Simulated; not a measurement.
# BNH4Cl2 at 12 levels of theory: results, times and hardware

BNH4Cl2 has 8 atoms, and is taken here as neutral and with spin multiplicity 1. A run at the CCSD(T)/def2-TZVPP level (202 basis functions) took 35 s, on 4 threads of an Arm Neoverse V2. Every run below took under a minute.

Neighbour distances: B–Cl 1.84 Å, B–N 1.62 Å, N–H 1.02 Å, B–H 1.20 Å. The geometry need not be a minimum. Single points, computed with an electronic-structure code. Each one ran with 4 threads of an Arm Neoverse V2.

| Method | Basis | Energy (hartree) | Correlation energy (hartree) | HOMO–LUMO gap (eV) | Wall time | Notes |
| --- | --- | --- | --- | --- | --- | --- |
| BLYP-D4 | def2-TZVPP (202 functions) | −1002.54557 | – | – | 1.1 s |  |
| PBE-D4 | def2-TZVPP (202 functions) | −1002.09747 | – | – | 1.2 s |  |
| B97M-V | def2-TZVPP (202 functions) | −1002.34442 | – | – | 4.8 s |  |
| r²SCAN-D4 | def2-TZVPP (202 functions) | −1002.47445 | – | – | 2.5 s |  |
| HF | STO-3G (32 functions) | −989.71905 | – | – | 0.10 s |  |
| B3LYP-D4 | def2-TZVPP (202 functions) | −1002.62784 | – | – | 1.6 s |  |
| PBE0-D4 | def2-TZVPP (202 functions) | −1002.18534 | – | 7.63 | 1.8 s |  |
| ωB97M-V | def2-TZVPP (202 functions) | −1002.49681 | – | – | 4.7 s |  |
| B2PLYP | def2-TZVPP (202 functions) | −1002.24985 | – | – | 2.7 s | 12 frozen orbitals |
| MP2 | def2-QZVPP (374 functions) | −1001.44628 | −0.78797 | – | 9.5 s | 12 frozen orbitals |
| RPA@PBE | def2-TZVPP (202 functions) | −1001.77764 | −1.19045 | – | 2.5 s | 12 frozen orbitals |
| CCSD(T) | def2-TZVPP (202 functions) | −1001.43180 | −0.80284 | – | 35 s | 12 frozen orbitals |

At the same numerical settings on the same kind of machine, B2PLYP/def2-TZVPP took about 2.3 times as long as PBE-D4/def2-TZVPP, RPA@PBE/def2-TZVPP about 2.1 times and CCSD(T)/def2-TZVPP about 29 times. No ratio to PBE-D4/def2-TZVPP is drawn for MP2/def2-QZVPP, since the runs differ in settings.

The CCSD(T)/def2-TZVPP run was launched with `dft run in.yaml --threads 4 --pin off --events-out ev --progress --plain --max-ram 9574MiB`.

Each time is the wall time of a single run on a shared host, where other jobs can slow it. The program was a development build of December 2026, and later builds may differ in speed. Unless noted, its times include a search for a lower state from other starts. The results hold for the settings shown, and need not be converged.
